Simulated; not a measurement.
BSiSbH: results and run times by method

BSiSbH (SMILES [BH-]1=[Si]=[Sb]1) has 4 atoms, and is taken here with a charge of −1 and with spin multiplicity 1. A run at the CCSD(T)/def2-TZVPPD level (158 basis functions) finished in 16 s, on 1 thread of an Intel Xeon 6975P-C (Granite Rapids). Every run below took under a minute.

Neighbour distances: Si–Sb 2.56 Å, B–Sb 2.18 Å, B–Si 1.95 Å, B–H 1.21 Å. Single points, run with an electronic-structure code. Settings: core potential. Hardware for each run: 1 thread of an Intel Xeon 6975P-C (Granite Rapids).

Method   Basis                        Energy (hartree)  Correlation energy (hartree)  HOMO–LUMO gap (eV)  Wall time  Notes
PBE0     def2-TZVPD (145 functions)   −555.08163        –                             2.95                2.8 s      also forces
CCSD(T)  def2-TZVPPD (158 functions)  −554.06051        −0.60073                      –                   16 s       10 frozen orbitals

No cost ratio is given, since the runs differ in settings.

Another geometry was used too. Neighbour distances: Si–Sb 2.17 Å, B–Sb 2.18 Å, B–Si 1.70 Å, B–H 1.14 Å. Single point, computed with an electronic-structure code. Settings: def2-SVPD (84 functions); no search from other starts; core potential. r²SCAN-D4 took 1.1 s on 1 thread of an Intel Xeon 6975P-C (Granite Rapids). Result: energy −555.06893 hartree, HOMO–LUMO gap 1.17 eV.

The highest filled level lies above zero in at least one run, where the extra charge is then held only by the finite basis.

The CCSD(T)/def2-TZVPPD run was launched with:
    dft run input.yaml --threads 1 --pin off --max-ram 2610MiB --events-out events.jsonl --progress --plain --runs-dir runs

Times are wall-clock times, each measured once on a shared host, where other jobs can slow it. The times of the program are those of a development build of December 2026. Unless noted, its times include a search for a lower state from other starts. Results belong to these settings; their convergence is not shown here.
